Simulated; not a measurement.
How long does CCSD(T) take for CH8SSi2?

CH8SSi2 has 12 atoms, and is taken here as neutral and with spin multiplicity 1. A run at the CCSD(T)/def2-TZVPP level (269 basis functions) finished in 1.9 min, on 4 threads of an Arm Neoverse V2. Every run below took under five minutes.

Neighbour distances include: Si–S 2.15 Å, Si–Si 2.34 Å, Si–C 1.87 Å, S–H 1.34 Å. The geometry need not be a minimum. Single points, computed with an electronic-structure code. Hardware for each run: 4 threads of an Arm Neoverse V2.

Method     Basis                       Energy (hartree)  Correlation energy (hartree)  HOMO–LUMO gap (eV)  Wall time  Notes
LDA        def2-TZVPP (269 functions)  −1016.05270       –                             –                   1.2 s
PBE-D4     def2-TZVPP (269 functions)  −1019.64652       –                             –                   1.9 s
B97M-V     def2-TZVPP (269 functions)  −1019.93183       –                             –                   8.5 s
r²SCAN-D4  def2-TZVPP (269 functions)  −1020.07213       –                             –                   3.8 s
HF         STO-3G (40 functions)       −1006.48995       –                             –                   0.10 s
B3LYP-D4   def2-TZVPP (269 functions)  −1020.26212       –                             –                   2.6 s
PBE0-D4    def2-TZVPP (269 functions)  −1019.74992       –                             7.20                2.9 s
ωB97M-V    def2-TZVPP (269 functions)  −1020.06979       –                             –                   9.0 s
PBE-QIDH   def2-TZVPP (269 functions)  −1019.48014       –                             –                   5.5 s      16 frozen orbitals
MP2        def2-QZVPP (507 functions)  −1018.69706       −0.65812                      –                   22 s       16 frozen orbitals
RPA@PBE    def2-TZVPP (269 functions)  −1019.07578       −1.12427                      –                   4.7 s      16 frozen orbitals
CCSD(T)    def2-TZVPP (269 functions)  −1018.71686       −0.70905                      –                   1.9 min    16 frozen orbitals

At the same numerical settings on the same kind of machine, PBE-QIDH/def2-TZVPP took about 2.9 times as long as PBE-D4/def2-TZVPP, RPA@PBE/def2-TZVPP about 2.5 times and CCSD(T)/def2-TZVPP about 60 times. No ratio to PBE-D4/def2-TZVPP is drawn for MP2/def2-QZVPP, since the runs differ in settings.

The CCSD(T)/def2-TZVPP run was launched with:
    dft run in.yaml --threads 4 --pin off --events-out ev --progress --plain --max-ram 9574MiB

Times are wall-clock times, each measured once on a host shared with other jobs, which makes it rough. The program was a development build of December 2026, and later builds may differ in speed. Unless noted, its times include a search for a lower state from other starts. Results belong to these settings; their convergence is not shown here.
